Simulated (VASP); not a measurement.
# The cost of calculations on ThF2

The system is a crystal of composition ThF2. A run at the HSE06 level (3 atoms, 8×8×4 k mesh) needed 3.4 h in VASP, with 1 MPI rank on an Intel Xeon.

Cell: 3 atoms, space group P-3m1, edges of 3.371, 3.371 and 6.105 Å, angles of 90°, 90° and 120°, 20.03 Å³ per atom. Single points with forces and stress, computed with VASP 6.6.1. Settings: plane waves to 520 eV with PAW (F, Th); no spin polarisation.
- PBE (12×12×6 mesh; also fields on a grid): 4.6 min with 1 MPI rank on an AMD EPYC 9R45 (Zen 5); no gap, pressure 0.1 GPa, largest force 0.018 eV/Å
- HSE06 (8×8×4 mesh): 3.4 h with 1 MPI rank on an Intel Xeon; gap 0.11 eV, pressure −1.7 GPa, largest force 0.248 eV/Å

No cost ratio is given, since the runs differ in hardware and settings. The time of HSE06 includes a first step with PBE, which took 31 s.

Each step of the HSE06 run was launched with `mpirun -np 1 vasp_std > vasp.out`.

Each time is the wall time of a single run on a host shared with other jobs, which makes it rough. Gaps are read on the k mesh, which can miss the band edges. Results belong to these settings; their convergence is not shown here.
